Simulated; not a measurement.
# How long does CCSD(T) take for AlSiH3O2?

AlSiH3O2 has 7 atoms, and is taken here with a charge of +1 and with spin multiplicity 2. A run at the CCSD(T)/def2-TZVPP level (188 basis functions) took 2.6 min, on 2 threads of an Intel Xeon 6975P-C (Granite Rapids). Every run below took under five minutes.

Neighbour distances include: Al–Si 2.27 Å, Si–O 1.68 Å, Al–O 1.68 to 1.73 Å, Si–H 1.49 Å. Single points, run with an electronic-structure code. Settings: unrestricted. Hardware for each run: 2 threads of an Intel Xeon 6975P-C (Granite Rapids).

| Method | Basis | Energy (hartree) | Correlation energy (hartree) | Wall time | Notes |
| --- | --- | --- | --- | --- | --- |
| PBE-D4 | def2-TZVPP (188 functions) | −683.60281 | – | 2.1 s |  |
| r²SCAN-D4 | def2-TZVPP (188 functions) | −683.92099 | – | 3.6 s |  |
| B3LYP-D4 | def2-TZVPP (188 functions) | −684.08910 | – | 3.3 s |  |
| PBE0-D4 | def2-TZVPP (188 functions) | −683.64437 | – | 3.1 s |  |
| ωB97M-V | def2-TZVPP (188 functions) | −683.95609 | – | 9.5 s |  |
| B2PLYP | def2-TZVPP (188 functions) | −683.71220 | – | 8.6 s | 12 frozen orbitals |
| MP2 | def2-QZVPP (344 functions) | −682.93064 | −0.68950 | 24 s | 12 frozen orbitals |
| CCSD(T) | def2-TZVPP (188 functions) | −682.90127 | −0.68374 | 2.6 min | 12 frozen orbitals |

No ratio to PBE-D4/def2-TZVPP is drawn for the higher levels, because of different settings or searches for a lower state.

The CCSD(T)/def2-TZVPP run was launched with `dft run in.yaml --threads 2 --pin off --events-out ev --progress --plain --max-ram 4352MiB`.

Times are wall-clock times, each measured once on a shared host, where other jobs can slow it. The times of the program are those of a development build of December 2026. Unless noted, its times include a search for a lower state from other starts. The results hold for the settings shown, and need not be converged.
